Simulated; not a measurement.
# How long does r²SCAN take for Li3Au?

The system is a crystal of composition Li3Au. A run at the r²SCAN level (8 atoms, 6×6×8 k mesh) finished in 11 s, on 1 thread of an Intel Xeon at 2.3 GHz.

Starting cell: 8 atoms, space group P6_3/mmc, edges of 4.985, 4.985 and 4.240 Å, angles of 90°, 90° and 120°, 11.40 Å³ per atom. Relaxation of cell and atoms, computed with an electronic-structure code. Settings: plane waves to 420 eV with PAW; a 4×4×4 k mesh; no spin polarisation. PBE took 12 s on 1 thread of an Intel Xeon at 2.3 GHz. Result: relaxed volume 15.87 Å³/atom, no gap.

Another cell: 8 atoms, space group P6_3/mmc, edges of 5.673, 5.673 and 4.575 Å, angles of 90°, 90° and 120°, 15.94 Å³ per atom. Single point with forces and stress, run with an electronic-structure code. Settings: plane waves to 500 eV with PAW; a 6×6×8 k mesh; no spin polarisation. r²SCAN took 11 s on 1 thread of an Intel Xeon at 2.3 GHz. Result: no gap, pressure −0.6 GPa, largest force 0.049 eV/Å.

The r²SCAN run was launched with `dft run input.yaml --threads 1 --pin off --max-ram 2560MiB --backend cpu --events-out ev --progress --plain --runs-dir out`.

Each time is the wall time of a single run on a shared host, where other jobs can slow it. The program was a development build of December 2026, and later builds may differ in speed. Results belong to these settings; their convergence is not shown here.
